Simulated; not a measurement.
# How long does PBE0 take for Ta2O6?

Ta2O6 has 8 atoms, and is taken here with a charge of −1 and with spin multiplicity 2. A run at the PBE0-D4/def2-TZVPD level (326 basis functions) finished in 82 s, on 4 threads of an Arm Neoverse V2. Every run below took under five minutes.

Neighbour distances: Ta–Ta 2.69 Å, Ta–O 1.75 to 2.81 Å, O–O 1.47 Å. Single points, computed with an electronic-structure code. Settings: def2-TZVPD (326 functions); unrestricted; no search from other starts; core potential. Each one ran with 4 threads of an Arm Neoverse V2.

| Method | Energy (hartree) | Wall time | Notes |
| --- | --- | --- | --- |
| PBE-D4 | −565.58141 | 23 s | started from an earlier run |
| r²SCAN-D4 | −565.79686 | 24 s | started from an earlier run |
| PBE0-D4 | −565.42098 | 82 s |  |

No ratio to PBE-D4 is drawn for r²SCAN-D4 or PBE0-D4, because of different settings or a start from an earlier run. The highest filled level lies above zero in at least one run, where the extra charge is then held only by the finite basis.

The PBE0-D4 run was launched with `dft run in.yaml --threads 4 --pin off --events-out ev --progress --plain --max-ram 4787MiB`.

Times are wall-clock times, each measured once on a host shared with other jobs, which makes it rough. The times of the program are those of a development build of December 2026. Results belong to these settings; their convergence is not shown here.
